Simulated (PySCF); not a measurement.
# C2HTl: results and run times by method

C2HTl has 4 atoms, and is taken here as neutral and with spin multiplicity 1. A run at the CAM-B3LYP level (59 basis functions) needed 1.6 s in PySCF, on 2 threads of an Arm Neoverse V1, building on an earlier run.

Neighbour distances: Tl–C 2.32 Å, C–C 1.23 Å, C–H 1.08 Å. Single points with forces, run with PySCF 2.14.0. Settings: Tl def2-SVP with ECP60, C def2-SVP, H def2-SVP (59 functions); density fitting; started from an earlier run. Each run used 2 threads of an Arm Neoverse V1.

| Method | Energy (hartree) | HOMO–LUMO gap (eV) | Dipole (D) | Wall time |
| --- | --- | --- | --- | --- |
| BLYP | −249.15788 | 3.45 | 1.70 | 1.4 s |
| BP86 | −249.34656 | 3.62 | 1.77 | 1.4 s |
| M06-L | −249.29980 | 4.06 | 2.24 | 1.8 s |
| CAM-B3LYP | −249.11452 | 7.33 | 2.00 | 1.6 s |

No ratio to BLYP is drawn for M06-L or CAM-B3LYP, because of a start from an earlier run.

The CAM-B3LYP run was launched with `OMP_NUM_THREADS=2 python run.py`.

Each time is the wall time of a single run on a shared host, where other jobs can slow it. Results belong to these settings; their convergence is not shown here.
